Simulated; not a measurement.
# The cost of calculations on C4H11Si

C4H11Si (SMILES CC[SiH+]CC) has 16 atoms, and is taken here with a charge of +1 and with spin multiplicity 1. A run at the r²SCAN-D4/def2-SVP level (129 basis functions) took 2.7 s, on 2 threads of an Arm Neoverse V1. Every run below took under ten seconds.

Neighbour distances: Si–C 1.89 Å, C–C 1.54 Å, Si–H 1.46 Å, C–H 1.09 to 1.10 Å. Single points, computed with an electronic-structure code. Hardware for each run: 2 threads of an Arm Neoverse V1.

| Method | Basis | Energy (hartree) | Wall time | Notes |
| --- | --- | --- | --- | --- |
| r²SCAN-D4 | def2-SVP (129 functions) | −447.90894 | 2.7 s | no search from other starts |
| HF | STO-3G (40 functions) | −441.46733 | 0.20 s |  |

No ratio is drawn from the two times, since the runs differ in settings.

The r²SCAN-D4/def2-SVP run was launched with `dft run input.yaml --threads 2 --pin off --max-ram 4350MiB --events-out events.jsonl --progress --plain --runs-dir runs`.

Each time is the wall time of a single run on a host shared with other jobs, which makes it rough. The times of the program are those of a development build of December 2026. Unless noted, its times include a search for a lower state from other starts. Results belong to these settings; their convergence is not shown here.
